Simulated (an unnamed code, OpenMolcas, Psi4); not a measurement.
How long does CCSDT(Q) take for BH2Cl?

BH2Cl has 4 atoms, and is taken here as neutral and with spin multiplicity 3, which need not be its ground state. A run at the CCSDT(Q)/cc-pVTZ level (92 basis functions) took 35 s in the unnamed code, on one NVIDIA H100 GPU and 2 threads of an AMD EPYC 7R13 (Zen 3).

Neighbour distances: B–Cl 1.73 Å, B–H 1.19 Å. Single points, run with the unnamed code. Settings: unrestricted.

Method    Basis                       Energy (hartree)  Correlation energy (hartree)  Wall time  Hardware                                            Notes
PBE       cc-pVTZ (92 functions)      −485.89788        –                             6.5 s      1 × NVIDIA H100 + 2 threads, AMD EPYC 7R13 (Zen 3)
r²SCAN    cc-pVTZ (92 functions)      −486.08265        –                             8.0 s      1 × NVIDIA H100 + 2 threads, AMD EPYC 7R13 (Zen 3)
HF        cc-pVTZ (92 functions)      −485.20836        –                             2.4 s      1 thread, AMD EPYC 7R13 (Zen 3)
B3LYP     cc-pVTZ (92 functions)      −486.14758        –                             9.0 s      1 × NVIDIA H100 + 2 threads, AMD EPYC 7R13 (Zen 3)
PBE0      cc-pVTZ (92 functions)      −485.93484        –                             11 s       1 × NVIDIA H100 + 2 threads, AMD EPYC 7R13 (Zen 3)
ωB97M-V   cc-pVTZ (92 functions)      −486.07083        –                             10 s       1 × NVIDIA H100 + 2 threads, AMD EPYC 7R13 (Zen 3)
B2PLYP    cc-pVTZ (92 functions)      −485.95789        –                             8.0 s      1 × NVIDIA H100 + 2 threads, AMD EPYC 7R13 (Zen 3)  6 frozen orbitals
RPA@PBE   cc-pVTZ (92 functions)      −485.72444        −0.53807                      10 s       1 × NVIDIA H100 + 2 threads, AMD EPYC 7R13 (Zen 3)  6 frozen orbitals
CCSD(T)   cc-pVTZ (92 functions)      −485.54886        −0.34049                      11 s       1 × NVIDIA H100 + 2 threads, AMD EPYC 7R13 (Zen 3)  6 frozen orbitals
CCSD(T)   def2-QZVPP (187 functions)  −485.58257        −0.36622                      27 s       4 threads, Arm Neoverse V2                          6 frozen orbitals
CCSDT(Q)  cc-pVTZ (92 functions)      −485.55116        −0.34280                      35 s       1 × NVIDIA H100 + 2 threads, AMD EPYC 7R13 (Zen 3)  6 frozen orbitals

No ratio to PBE/cc-pVTZ is drawn for the higher levels, because of different hardware or settings or searches for a lower state. CCSDT(Q)/cc-pVTZ lies 2.30 millihartree below CCSD(T)/cc-pVTZ. The T1 diagnostic reaches 0.058, so coupled cluster is less dependable here than usual.

Neighbour distances: B–Cl 1.73 Å, B–H 1.19 Å. Single points, run with Psi4 1.11. Settings: def2-TZVP (80 functions); unrestricted. Each run used 1 thread of an Intel Xeon 6975P-C (Granite Rapids).

Method      Energy (hartree)  Correlation energy (hartree)  Dipole (D)  Notes
PBE         −485.89246        –                             0.70        also forces
HF          −485.20124        –                             2.49        also forces
ωB97X-V     −486.03065        –                             0.80
DSD-PBEP86  −485.72608        –                             –           6 frozen orbitals; density fitting for correlation
MP2         −485.48057        −0.27933                      –           6 frozen orbitals
MP3         −485.51423        −0.31300                      –           6 frozen orbitals
CCSD(T)     −485.53683        −0.33560                      –           6 frozen orbitals

MP2 gives 83 % of the correlation energy of CCSD(T). The T1 diagnostic reaches 0.077, so coupled cluster is less dependable here than usual.

The geometry is the same as just above. Single points, computed with the unnamed code. Settings: unrestricted.

Method   Basis                     Energy (hartree)  Wall time  Hardware                   Notes
PBE      def2-TZVP (80 functions)  −485.89246        3.9 s      1 thread, Arm Neoverse V2
full CI  STO-3G (16 functions)     −479.96218        0.40 s     1 thread, Arm Neoverse V1  6 frozen orbitals

No cost ratio is given, since the runs differ in hardware and settings.

The geometry is the same as just above. Single points, computed with OpenMolcas 26.06. Settings: def2-TZVP (80 functions). Each run used 1 thread of an Arm Neoverse V1.

Method   Energy (hartree)  Dipole (D)  Notes
PBE      −485.89246        0.70        unrestricted
r²SCAN   −486.07689        0.65        unrestricted
HF       −485.20124        2.49        unrestricted
PBE0     −485.92855        0.72        unrestricted
CCSD(T)  −485.53689        –           6 frozen orbitals; restricted open-shell

The CCSDT(Q)/cc-pVTZ run was launched with:
    dft run in.yaml --threads 2 --pin off --events-out ev --progress --plain --max-ram 24576MiB --backend cuda --devices 0, --max-vram 18GiB

Times are wall-clock times, each measured once on a shared host, where other jobs can slow it. Other jobs may have used the GPU too. The times of the unnamed code are those of a development build of December 2026. Unless noted, its times include a search for a lower state from other starts. The results hold for the settings shown, and need not be converged.
